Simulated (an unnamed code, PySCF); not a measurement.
C3H2N2O2S at 3 levels of theory: results, times and hardware

C3H2N2O2S (SMILES O=COc1ncsn1) has 10 atoms, and is taken here as neutral and with spin multiplicity 1.

Neighbour distances include: N–S 1.62 Å, C–S 1.73 Å, C–O 1.19 to 1.35 Å, C–N 1.29 to 1.35 Å. Single points, computed with the unnamed code. Each one ran with 2 threads of an Intel Xeon at 2.7 GHz.

Method     Basis                     Energy (hartree)  Wall time  Notes
r²SCAN-D4  def2-SVP (126 functions)  −773.02058        3.0 s      no search from other starts
HF         STO-3G (46 functions)     −761.66813        0.37 s

No ratio is drawn from the two times, since the runs differ in settings.

Neighbour distances include: N–S 1.62 Å, C–S 1.73 Å, C–O 1.19 to 1.35 Å, C–N 1.29 to 1.35 Å. NMR calculation, run with PySCF 2.14.0 (with in-house routines). Settings: pcSseg-1 (153 functions); density fitting; PBE0. Result: mean C shielding 17.1 ppm, mean H shielding 22.82 ppm, HOMO–LUMO gap 6.37 eV.

The r²SCAN-D4/def2-SVP run was launched with:
    dft run input.yaml --threads 2 --pin off --max-ram 4350MiB --events-out events.jsonl --progress --plain --runs-dir runs

Times are wall-clock times, each measured once on a host shared with other jobs, which makes it rough. The unnamed code was a development build of December 2026, and later builds may differ in speed. Unless noted, its times include a search for a lower state from other starts. Results belong to these settings; their convergence is not shown here.
